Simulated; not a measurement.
# The cost of calculations on NbAgTe2Br3

The system is a crystal of composition NbAgTe2Br3. A run at the r²SCAN level (7 atoms, 6×4×4 k mesh) took 76 s, on 1 thread of an Arm Neoverse V2. Every run below took under five minutes.

Cell: 7 atoms, space group Amm2, edges of 5.571, 7.850 and 7.850 Å, angles of 113.5°, 90° and 90°, 44.97 Å³ per atom. Single points with forces and stress, run with an electronic-structure code. Settings: no spin polarisation. Each one ran with 1 thread of an Arm Neoverse V2.

| Method | Basis | k mesh | Gap (eV) | Pressure (GPa) | Largest force (eV/Å) | Wall time |
| --- | --- | --- | --- | --- | --- | --- |
| PBE | PAW, 420 eV | 4×4×4 | none | 0.1 | 0.121 | 23 s |
| r²SCAN | PAW, 500 eV | 6×4×4 | none | −0.5 | 0.168 | 76 s |

No ratio is drawn from the two times, since the runs differ in settings.

The r²SCAN run was launched with `dft run input.yaml --threads 1 --pin off --max-ram 2560MiB --backend cpu --events-out ev --progress --plain --runs-dir out`.

Times are wall-clock times, each measured once on a shared host, where other jobs can slow it. The program was a development build of December 2026, and later builds may differ in speed. The results hold for the settings shown, and need not be converged.
